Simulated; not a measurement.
# C4H9NSi2 at 2 levels of theory: results, times and hardware

C4H9NSi2 (SMILES C#CC(=C)N([SiH3])[SiH3]) has 16 atoms, and is taken here as neutral and with spin multiplicity 1. A run at the r²SCAN-D4/def2-SVP level (151 basis functions) needed 3.3 s, on 2 threads of an Intel Xeon at 2.7 GHz. Every run below took under ten seconds.

Neighbour distances include: Si–N 1.75 Å, C–N 1.39 Å, C–C 1.20 to 1.42 Å, Si–H 1.46 to 1.47 Å. Single points, run with an electronic-structure code. Each one ran with 2 threads of an Intel Xeon at 2.7 GHz.

| Method | Basis | Energy (hartree) | Wall time | Notes |
| --- | --- | --- | --- | --- |
| r²SCAN-D4 | def2-SVP (151 functions) | −790.98384 | 3.3 s | no search from other starts |
| HF | STO-3G (52 functions) | −779.71494 | 0.51 s |  |

No ratio is drawn from the two times, since the runs differ in settings.

The r²SCAN-D4/def2-SVP run was launched with `dft run input.yaml --threads 2 --pin off --max-ram 5220MiB --events-out events.jsonl --progress --plain --runs-dir runs`.

Times are wall-clock times, each measured once on a host shared with other jobs, which makes it rough. The program was a development build of December 2026, and later builds may differ in speed. Unless noted, its times include a search for a lower state from other starts. Results belong to these settings; their convergence is not shown here.
